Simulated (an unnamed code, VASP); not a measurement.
# ZnAl31O48 at 3 levels of theory: results, times and hardware

The system is a supercell of composition ZnAl31O48 with a charge of −1 per cell. A run at the HSE06 level (80 atoms, 1×1×1 k mesh) finished in 12 min in VASP, on one NVIDIA H100 GPU and 4 MPI ranks on an AMD EPYC 7R13 (Zen 3).

Cell: 80 atoms, edges of 10.361 Å, angles of 55.3°, 8.76 Å³ per atom. Single points with forces and stress, computed with VASP 6.6.1. Settings: a 1×1×1 k mesh; no spin polarisation.

| Method | Basis | Largest force (eV/Å) | Wall time | Hardware | Notes |
| --- | --- | --- | --- | --- | --- |
| PBE | PAW (Al, O, Zn), 520 eV | 0.058 | 8.8 min | 1 MPI rank, Intel Xeon Platinum 8488C (Sapphire Rapids) |  |
| r²SCAN | PAW (Al, O, Zn), 580 eV | 0.075 | 4.2 min | 1 × NVIDIA H100 + 1 MPI rank, AMD EPYC 7R13 (Zen 3) |  |
| HSE06 | PAW (Al, O, Zn), 520 eV | 0.139 | 12 min | 1 × NVIDIA H100 + 4 MPI ranks, AMD EPYC 7R13 (Zen 3) | PRECFOCK = Fast |

No ratio to PBE is drawn for r²SCAN or HSE06, since the runs differ in hardware and settings. The times of r²SCAN and HSE06 include a first step with PBE, which took 64 s and 3.0 min. A busy host probably lengthened the runs of r²SCAN and HSE06.

The cell is the same as above. Single points with forces, computed with the unnamed code. Settings: a 1×1×1 k mesh; no spin polarisation. Each one ran with 8 threads of an Arm Neoverse V1.

| Method | Basis | Gap (eV) | Largest force (eV/Å) | Notes |
| --- | --- | --- | --- | --- |
| PBE | PAW (an earlier set), 420 eV | 5.27 | 0.013 | started from an earlier run |
| r²SCAN | PAW (an earlier set), 500 eV | 6.11 | 0.072 |  |
| HSE06 | PAW (an earlier set), 420 eV | 7.27 | 0.095 | started from an earlier run; also populations and analysis of states |

No ratio to PBE is drawn for r²SCAN or HSE06, since the runs differ in settings. The gap is 2.00 eV wider with HSE06 than with PBE.

Each step of the HSE06 (VASP) run was launched with `mpirun -np 4 vasp_gam > vasp.out`.

Times are wall-clock times, each measured once on a host shared with other jobs, which makes it rough. Other jobs may have used the GPU too. The unnamed code was a development build of December 2026. Gaps lie between the cell's highest filled and lowest empty level on the k mesh. The 1×1×1 mesh is coarse, and a denser one would cost more. Results belong to these settings; their convergence is not shown here.
